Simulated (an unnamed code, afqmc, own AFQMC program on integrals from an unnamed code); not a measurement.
# AlN: results and run times by method

AlN has 2 atoms, and is taken here as neutral and with spin multiplicity 3, which need not be its ground state.

Neighbour distances: Al–N 1.67 Å. Single points, computed with the unnamed code.

| Method | Basis | Energy (hartree) | Correlation energy (hartree) | Dipole (D) | Wall time | Hardware | Notes |
| --- | --- | --- | --- | --- | --- | --- | --- |
| BLYP | cc-pVTZ (64 functions) | −297.06532 | – | – | 2.4 s | 1 thread, Arm Neoverse V2 | unrestricted |
| PBE | cc-pVTZ (64 functions) | −296.86308 | – | – | 2.5 s | 1 thread, Arm Neoverse V2 | unrestricted |
| r²SCAN | cc-pVTZ (64 functions) | −297.00415 | – | 2.52 | 7.0 s | 1 thread, Arm Neoverse V2 | unrestricted; also forces |
| HF | cc-pVTZ (64 functions) | −296.29527 | – | – | 2.3 s | 1 thread, Arm Neoverse V2 | unrestricted |
| B3LYP | cc-pVTZ (64 functions) | −297.08361 | – | – | 1.7 s | 1 thread, Arm Neoverse V2 | unrestricted |
| PBE0 | cc-pVTZ (64 functions) | −296.88053 | – | 2.41 | 2.4 s | 1 thread, Arm Neoverse V2 | unrestricted; also forces |
| ωB97M-V | cc-pVTZ (64 functions) | −297.03023 | – | 2.42 | 11 s | 1 thread, Arm Neoverse V2 | unrestricted; also forces |
| B2PLYP | cc-pVTZ (64 functions) | −296.90389 | – | – | 7.5 s | 1 thread, Arm Neoverse V2 | 6 frozen orbitals; unrestricted |
| B2PLYP | def2-QZVPP (127 functions) | −296.91923 | – | – | 13 s | 1 × NVIDIA H100 + 2 threads, AMD EPYC 7R13 (Zen 3) | 6 frozen orbitals; unrestricted |
| MP2 | def2-SVPD (44 functions) | −296.29508 | −0.15231 | – | 0.96 s | 1 thread, Arm Neoverse V2 | no frozen orbitals; unrestricted |
| RPA@PBE | cc-pVTZ (64 functions) | −296.64176 | −0.38871 | – | 3.6 s | 1 thread, Arm Neoverse V2 | 6 frozen orbitals; unrestricted |
| CCSD(T) | cc-pVDZ (32 functions) | −296.43118 | −0.17324 | – | 1.5 s | 1 thread, Arm Neoverse V1 | 6 frozen orbitals; restricted open-shell |
| CCSDT | STO-3G (14 functions) | −292.69115 | −0.05558 | – | 2.6 s | 1 thread, Arm Neoverse V1 | no frozen orbitals; restricted open-shell; also forces |
| CCSDT(Q) | 6-31G* (34 functions) | −296.41921 | −0.17415 | – | 44 s | 1 thread, Arm Neoverse V1 | 6 frozen orbitals; restricted open-shell; no search from other starts; also forces |

No ratio to PBE/cc-pVTZ is drawn for the higher levels, because of different hardware or settings or searches for a lower state. ⟨S²⟩ of the unrestricted determinant reaches 2.20, against 2.00 for a pure spin state.

Another geometry was used too. No bond of normal length joins Al and N, which come within 2.43 Å. The geometry need not be a minimum. Single points, run with the unnamed code.

| Method | Basis | Energy (hartree) | Correlation energy (hartree) | Wall time | Hardware | Notes |
| --- | --- | --- | --- | --- | --- | --- |
| PBE | cc-pVDZ (32 functions) | −296.81340 | – | 1.5 s | 1 thread, AMD EPYC 7R13 (Zen 3) | unrestricted |
| SC-NEVPT2(4,4) | cc-pVDZ (32 functions) | −296.40761 | – | 1.6 s | 1 thread, AMD EPYC 7R13 (Zen 3) | frozen core; restricted open-shell |
| CCSDTQ | cc-pVDZ (32 functions) | −296.44285 | −0.17665 | 63 s | 1 × NVIDIA H100 + 2 threads, AMD EPYC 7R13 (Zen 3) | 6 frozen orbitals; unrestricted |
| full CI | 6-31G (22 functions) | −296.34196 | – | 7.0 s | 1 thread, Arm Neoverse V1 | 6 frozen orbitals; restricted open-shell |
| full CI | cc-pVDZ (32 functions) | −296.44280 | – | 34 s | 1 × NVIDIA H100 + 2 threads, AMD EPYC 7R13 (Zen 3) | 6 frozen orbitals; restricted open-shell |

No ratio to PBE/cc-pVDZ is drawn for the higher levels, since the runs differ in hardware or settings. ⟨S²⟩ of the unrestricted determinant reaches 2.30, against 2.00 for a pure spin state. The T1 diagnostic reaches 0.060, so coupled cluster is less dependable here than usual. A busy host probably lengthened the runs of CCSDTQ/cc-pVDZ and full CI/cc-pVDZ.

Neighbour distances at the start: Al–N 1.79 Å. Geometry optimisations, computed with the unnamed code. Settings: unrestricted.

| Method | Basis | Energy (hartree) | Correlation energy (hartree) | Dipole (D) | Wall time | Hardware | Notes |
| --- | --- | --- | --- | --- | --- | --- | --- |
| PBE-D4 | def2-TZVPP (73 functions) | −296.87387 | – | 2.77 | 13 s | 2 threads, Intel Xeon at 2.5 GHz (Skylake/Cascade Lake) |  |
| r²SCAN-D4 | def2-TZVPP (73 functions) | −297.01098 | – | 2.72 | 27 s | 2 threads, Intel Xeon at 2.5 GHz (Skylake/Cascade Lake) |  |
| B3LYP-D4 | def2-TZVPP (73 functions) | −297.09467 | – | 2.74 | 16 s | 2 threads, Intel Xeon at 2.5 GHz (Skylake/Cascade Lake) |  |
| B2PLYP | def2-TZVPP (73 functions) | −296.91166 | – | – | 71 s | 2 threads, Intel Xeon at 2.5 GHz (Skylake/Cascade Lake) | 6 frozen orbitals |
| MP2 | def2-TZVPP (73 functions) | −296.48946 | −0.17395 | – | 56 s | 1 thread, Intel Xeon at 2.5 GHz (Skylake/Cascade Lake) | 6 frozen orbitals |
| CCSD(T) | cc-pV(T+d)Z | −296.53005 | −0.21219 | – | 3.7 min | 2 threads, Intel Xeon at 2.5 GHz (Skylake/Cascade Lake) | 6 frozen orbitals |

No ratio to PBE-D4/def2-TZVPP is drawn for the higher levels, because of different hardware or settings or possibly different numbers of steps. The T1 diagnostic reaches 0.049, so coupled cluster is less dependable here than usual.

Neighbour distances: Al–N 1.79 Å. Single points, computed with afqmc (an in-house AFQMC program). Settings: unrestricted; 8 correlated electrons; integrals made beforehand.

| Method | Basis | Energy (hartree) | Notes |
| --- | --- | --- | --- |
| AFQMC/HF | aug-cc-pVDZ (50 functions) | −296.47466 | phaseless, with the HF trial state; statistical error 2.69 millihartree |
| AFQMC/HF | cc-pVQZ (114 functions) | −296.54258 | phaseless, with the HF trial state; statistical error 1.36 millihartree |

The AFQMC/HF/cc-pVQZ run was launched with `afqmc ham --method phaseless --trial hf --walkers 400 --populations 10 --least-time 40 --time-step 0.005 --steps-per-block 20 --equilibration-blocks 112 --max-blocks 4000 --target-error 0.0008500000000000001 --factor-cut 1e-05 --start spin_pure --seed 4127 --taylor-order 6`.

Times are wall-clock times, each measured once on a host shared with other jobs, which makes it rough. Other jobs may have used the GPU too. The times of the unnamed code are those of a development build of December 2026. Unless noted, its times include a search for a lower state from other starts. Results belong to these settings; their convergence is not shown here.
